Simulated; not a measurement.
# BSiH3O2 at 6 levels of theory: results, times and hardware

BSiH3O2 has 7 atoms, and is taken here as neutral and with spin multiplicity 1. A run at the CCSD(T)/def2-TZVPP level (177 basis functions) finished in 12 s, on 2 threads of an AMD EPYC 9R45 (Zen 5). Every run below took under a minute.

Neighbour distances: Si–O 1.66 Å, B–O 1.21 to 1.31 Å, Si–H 1.48 Å. Single points, run with an electronic-structure code. Settings: def2-TZVPP (177 functions). Each one ran with 2 threads of an AMD EPYC 9R45 (Zen 5).

| Method | Energy (hartree) | Correlation energy (hartree) | HOMO–LUMO gap (eV) | Wall time | Notes |
| --- | --- | --- | --- | --- | --- |
| PBE-D4 | −466.45163 | – | – | 0.75 s |  |
| r²SCAN-D4 | −466.68574 | – | – | 1.2 s |  |
| B3LYP-D4 | −466.84170 | – | – | 1.0 s |  |
| PBE0-D4 | −466.48237 | – | 8.39 | 0.80 s |  |
| ωB97M-V | −466.72926 | – | – | 2.7 s |  |
| CCSD(T) | −466.03402 | −0.71736 | – | 12 s | 8 frozen orbitals |

With matching settings and hardware, ωB97M-V took about 2.2 times as long as r²SCAN-D4, and CCSD(T) about 9.6 times. No ratio to r²SCAN-D4 is drawn for PBE0-D4, because of a very short run.

The CCSD(T) run was launched with `dft run in.yaml --threads 2 --pin off --events-out ev --progress --plain --max-ram 4352MiB`.

Times are wall-clock times, each measured once on a host shared with other jobs, which makes it rough. The program was a development build of December 2026, and later builds may differ in speed. Unless noted, its times include a search for a lower state from other starts. The results hold for the settings shown, and need not be converged.
